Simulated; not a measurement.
# The cost of calculations on AlSi2H3O

AlSi2H3O has 7 atoms, and is taken here as neutral and with spin multiplicity 1. A run at the CCSD(T)/def2-TZVPP level (199 basis functions) finished in 22 s, on 2 threads of an Intel Xeon 6975P-C (Granite Rapids). Every run below took under a minute.

Neighbour distances include: Si–Si 2.19 Å, Al–Si 2.36 to 2.39 Å, Si–O 1.64 Å, Si–H 1.57 Å. Single points, computed with an electronic-structure code. Settings: def2-TZVPP (199 functions). Hardware for each run: 2 threads of an Intel Xeon 6975P-C (Granite Rapids).

| Method | Energy (hartree) | Correlation energy (hartree) | HOMO–LUMO gap (eV) | Wall time | Notes |
| --- | --- | --- | --- | --- | --- |
| PBE-D4 | −897.98668 | – | – | 2.2 s |  |
| r²SCAN-D4 | −898.37249 | – | – | 3.9 s |  |
| B3LYP-D4 | −898.55284 | – | – | 2.7 s |  |
| PBE0-D4 | −898.05470 | – | 4.75 | 2.8 s |  |
| ωB97M-V | −898.40099 | – | – | 8.0 s |  |
| CCSD(T) | −897.02252 | −0.61051 | – | 22 s | 16 frozen orbitals |

With matching settings and hardware, r²SCAN-D4 took about 1.8 times as long as PBE-D4, ωB97M-V about 3.6 times and CCSD(T) about 10 times.

The CCSD(T) run was launched with `dft run in.yaml --threads 2 --pin off --events-out ev --progress --plain --max-ram 4352MiB`.

Each time is the wall time of a single run on a host shared with other jobs, which makes it rough. The program was a development build of December 2026, and later builds may differ in speed. Unless noted, its times include a search for a lower state from other starts. The results hold for the settings shown, and need not be converged.
